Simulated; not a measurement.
# Ge6: results and run times by method

Ge6 has 6 atoms, and is taken here with a charge of +1 and with spin multiplicity 2. A run at the RPA@PBE/def2-SVP level (192 basis functions) took 16 s, on 4 threads of an Arm Neoverse V2, building on an earlier run. Every run below took under a minute.

Neighbour distances: Ge–Ge 2.52 to 2.80 Å. Single points, run with an electronic-structure code. Settings: def2-SVP (192 functions); unrestricted; no search from other starts; started from an earlier run. Each one ran with 4 threads of an Arm Neoverse V2.

| Method | Energy (hartree) | Correlation energy (hartree) | Wall time | Notes |
| --- | --- | --- | --- | --- |
| PBE-D4 | −12458.48783 | – | 6.5 s |  |
| revPBE-D4 | −12459.41670 | – | 6.5 s |  |
| r²SCAN-D4 | −12460.29517 | – | 19 s | also forces |
| PBE0-D4 | −12458.77020 | – | 16 s |  |
| PBE-QIDH | −12456.71725 | – | 31 s | 54 frozen orbitals |
| MP2 | −12451.75060 | −1.33259 | 30 s | 54 frozen orbitals |
| RPA@PBE | −12452.13608 | −1.82215 | 16 s | 54 frozen orbitals |

No ratio to PBE-D4 is drawn for the higher levels, because of different settings or a start from an earlier run. ⟨S²⟩ of the unrestricted determinant reaches 1.11, against 0.75 for a pure spin state.

The RPA@PBE run was launched with `dft run in.yaml --threads 4 --pin off --events-out ev --progress --plain --max-ram 4787MiB`.

Each time is the wall time of a single run on a shared host, where other jobs can slow it. The times of the program are those of a development build of December 2026. The results hold for the settings shown, and need not be converged.
